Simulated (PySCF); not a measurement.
# Timings for EuH4O4: TPSSh and B3LYP

EuH4O4 has 9 atoms, and is taken here with a charge of −1 and with spin multiplicity 1. A run at the B3LYP level (109 basis functions) finished in 8.2 s in PySCF, on 2 threads of an Intel Xeon at 2.6 GHz (Ice Lake), building on an earlier run. Every run below took under a minute.

Neighbour distances: Eu–O 2.15 Å, O–H 0.95 Å. Single points with forces, computed with PySCF 2.14.0. Settings: Eu lcecp-1-SVP with ECP52, O def2-SVP, H def2-SVP (109 functions); density fitting; 6 f electrons in the core, outside the multiplicity; started from an earlier run. Each run used 2 threads of an Intel Xeon at 2.6 GHz (Ice Lake).

| Method | Energy (hartree) | HOMO–LUMO gap (eV) | Wall time |
| --- | --- | --- | --- |
| B3LYP | −338.66681 | 5.83 | 8.2 s |
| TPSSh | −338.63116 | 5.29 | 12 s |

No ratio is drawn from the two times, because of a start from an earlier run.

The B3LYP run was launched with `OMP_NUM_THREADS=2 python run.py`.

Times are wall-clock times, each measured once on a host shared with other jobs, which makes it rough. Results belong to these settings; their convergence is not shown here.
